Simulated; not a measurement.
# How long does CCSD(T) take for BNH3OF?

BNH3OF has 7 atoms, and is taken here as neutral and with spin multiplicity 1. A run at the CCSD(T)/def2-TZVPP level (166 basis functions) finished in 15 s, on 2 threads of an Intel Xeon 6975P-C (Granite Rapids).

Neighbour distances: B–F 1.35 Å, B–O 1.24 Å, B–N 1.66 Å, N–H 1.02 Å. Single points, run with an electronic-structure code. Hardware for each run: 2 threads of an Intel Xeon 6975P-C (Granite Rapids).

| Method | Basis | Energy (hartree) | Correlation energy (hartree) | HOMO–LUMO gap (eV) | Wall time | Notes |
| --- | --- | --- | --- | --- | --- | --- |
| LDA | def2-TZVPP (166 functions) | −254.79837 | – | – | 0.85 s |  |
| PBE-D4 | def2-TZVPP (166 functions) | −256.42603 | – | – | 1.6 s |  |
| B97M-V | def2-TZVPP (166 functions) | −256.64386 | – | – | 4.7 s |  |
| r²SCAN-D4 | def2-TZVPP (166 functions) | −256.57935 | – | – | 2.1 s |  |
| B3LYP-D4 | def2-TZVPP (166 functions) | −256.71693 | – | – | 1.4 s |  |
| PBE0-D4 | def2-TZVPP (166 functions) | −256.43030 | – | 6.67 | 2.2 s |  |
| ωB97M-V | def2-TZVPP (166 functions) | −256.62610 | – | – | 4.2 s |  |
| B2PLYP | def2-TZVPP (166 functions) | −256.53912 | – | – | 3.8 s | 4 frozen orbitals |
| MP2 | def2-QZVPP (318 functions) | −256.29481 | −0.87285 | – | 11 s | 4 frozen orbitals |
| RPA@PBE | def2-TZVPP (166 functions) | −256.60080 | −1.23573 | – | 6.5 s | 4 frozen orbitals |
| CCSD(T) | def2-TZVPP (166 functions) | −256.25555 | −0.84569 | – | 15 s | 4 frozen orbitals |

On like hardware and at like settings, B2PLYP/def2-TZVPP took about 2.3 times as long as PBE-D4/def2-TZVPP, RPA@PBE/def2-TZVPP about 4.1 times and CCSD(T)/def2-TZVPP about 9.4 times. No ratio to PBE-D4/def2-TZVPP is drawn for MP2/def2-QZVPP, since the runs differ in settings.

The CCSD(T)/def2-TZVPP run was launched with `dft run in.yaml --threads 2 --pin off --events-out ev --progress --plain --max-ram 4352MiB`.

Each time is the wall time of a single run on a shared host, where other jobs can slow it. The program was a development build of December 2026, and later builds may differ in speed. Unless noted, its times include a search for a lower state from other starts. The results hold for the settings shown, and need not be converged.
